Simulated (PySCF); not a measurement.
# What ωB97X and PBE0 cost for C6H13Cl

C6H13Cl (SMILES CCC(Cl)C(C)C) has 20 atoms, and is taken here as neutral and with spin multiplicity 1. An NMR calculation at the PBE0/pcSseg-1 level (191 basis functions) needed 31 s in PySCF, on 1 thread of an Intel Xeon Platinum 8488C (Sapphire Rapids).

Neighbour distances: C–Cl 1.79 Å, C–C 1.52 to 1.53 Å, C–H 1.09 to 1.10 Å. NMR calculations, run with PySCF 2.14.0 (with in-house routines). Settings: density fitting. Hardware for each run: 1 thread of an Intel Xeon Platinum 8488C (Sapphire Rapids).

| Method | Basis | Mean C shielding (ppm) | Mean H shielding (ppm) | HOMO–LUMO gap (eV) | Wall time | Notes |
| --- | --- | --- | --- | --- | --- | --- |
| PBE0 | pcSseg-1 (191 functions) | 152.3 | 30.29 | 9.43 | 31 s | also field gradients |
| ωB97X | pcseg-1 (167 functions) | 164.3 | 30.50 | 14.15 | 30 s | continuum solvent, acetonitrile |
| ωB97X-D | IGLO-II (245 functions) | 154.5 | 30.77 | 13.10 | 63 s |  |

No ratio to PBE0/pcSseg-1 is drawn for ωB97X/pcseg-1 or ωB97X-D/IGLO-II, since the runs differ in settings.

Each time is the wall time of a single run on a shared host, where other jobs can slow it. Results belong to these settings; their convergence is not shown here.
